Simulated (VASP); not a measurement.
# The cost of calculations on RaSi

The system is a crystal of composition RaSi. A run at the r²SCAN level (4 atoms, 8×8×8 k mesh) needed 26 min in VASP, with 1 MPI rank on an AMD EPYC (Zen 5).

Starting cell: 4 atoms, space group Cmcm, edges of 6.667, 6.667 and 4.151 Å, angles of 90°, 90° and 134.7°, 32.79 Å³ per atom. Relaxation of the atoms, computed with VASP 6.6.1. Settings: plane waves to 450 eV with PAW (Ra_sv, Si); an 8×8×8 k mesh; no spin polarisation. PBEsol took 6.5 min with 1 MPI rank on an AMD EPYC (Zen 5). Result: no gap.

Another cell: 4 atoms, space group Cmcm, edges of 6.743, 6.743 and 4.213 Å, angles of 90°, 90° and 134.7°, 34.06 Å³ per atom. Single point with forces, stress and fields on a grid, computed with VASP 6.6.1. Settings: plane waves to 550 eV with PAW (Ra_sv, Si); an 8×8×8 k mesh; no spin polarisation. r²SCAN took 26 min with 1 MPI rank on an AMD EPYC (Zen 5). Result: no gap, pressure 0.0 GPa.

The time of r²SCAN includes a first step with PBE, which took 5.8 min.

Each step of the r²SCAN run was launched with `mpirun -np 1 vasp_std > vasp.out`.

Each time is the wall time of a single run on a shared host, where other jobs can slow it. The results hold for the settings shown, and need not be converged.
